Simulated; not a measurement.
# What PBE and MP2 cost for C3H9EuN6

C3H9EuN6 has 19 atoms, and is taken here as neutral and with spin multiplicity 7, which need not be its ground state. A run at the MP2/def2-SVP level (249 basis functions) needed 2.2 min, on 4 threads of an Intel Xeon at 2.7 GHz, building on an earlier run. Every run below took under ten minutes.

Neighbour distances include: Eu–N 2.48 to 2.49 Å, Eu–C 2.86 to 2.89 Å, C–N 1.33 Å, N–H 1.02 Å. Single points, run with an electronic-structure code. Settings: unrestricted; no search from other starts; core potential; started from an earlier run. Each run used 4 threads of an Intel Xeon at 2.7 GHz.
- PBE-D4 (def2-TZVP, 426 functions): 25 s; energy −1158.49764 hartree
- r²SCAN-D4 (def2-TZVP, 426 functions; also forces): 3.1 min; energy −1158.71395 hartree, dipole 1.16 D
- HF (def2-TZVP, 426 functions): 6.1 min; energy −1154.25527 hartree
- PBE0-D4 (def2-TZVP, 426 functions): 2.0 min; energy −1158.40905 hartree
- MP2 (def2-SVP, 249 functions; 13 frozen orbitals): 2.2 min; energy −1155.94485 hartree, correlation energy −2.21712 hartree

No ratio to PBE-D4/def2-TZVP is drawn for r²SCAN-D4/def2-TZVP, PBE0-D4/def2-TZVP or MP2/def2-SVP, because of different settings or a start from an earlier run. ⟨S²⟩ of the unrestricted determinant reaches 12.35, against 12.00 for a pure spin state.

The MP2/def2-SVP run was launched with `dft run in.yaml --threads 4 --pin off --events-out ev --progress --plain --max-ram 6963MiB`.

Times are wall-clock times, each measured once on a shared host, where other jobs can slow it. The program was a development build of December 2026, and later builds may differ in speed. The results hold for the settings shown, and need not be converged.
